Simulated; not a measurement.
CH7FN2Si: results and run times by method

CH7FN2Si has 12 atoms, and is taken here with a charge of +1 and with spin multiplicity 2. A run at the LC-ωPBE/6-31G* level (88 basis functions) needed 3.2 s, on 4 threads of an Intel Xeon Platinum 8488C (Sapphire Rapids). Every run below took under ten seconds.

Neighbour distances include: Si–F 1.61 Å, Si–N 1.70 Å, Si–C 1.86 Å, N–H 1.01 Å. Single points with forces, run with an electronic-structure code. Each one ran with 4 threads of an Intel Xeon Platinum 8488C (Sapphire Rapids).

Method   Basis                  Energy (hartree)  Wall time  Notes
LC-ωPBE  6-31G* (88 functions)  −540.68488        3.2 s      unrestricted
ωB97     6-31G (63 functions)   −540.74420        4.1 s      restricted open-shell

No cost ratio is given, since the runs differ in settings.

The LC-ωPBE/6-31G* run was launched with:
    dft run in.yaml --threads 4 --pin off --events-out ev --progress --plain --max-ram 10444MiB

Each time is the wall time of a single run on a shared host, where other jobs can slow it. The times of the program are those of a development build of December 2026. Unless noted, its times include a search for a lower state from other starts. Results belong to these settings; their convergence is not shown here.
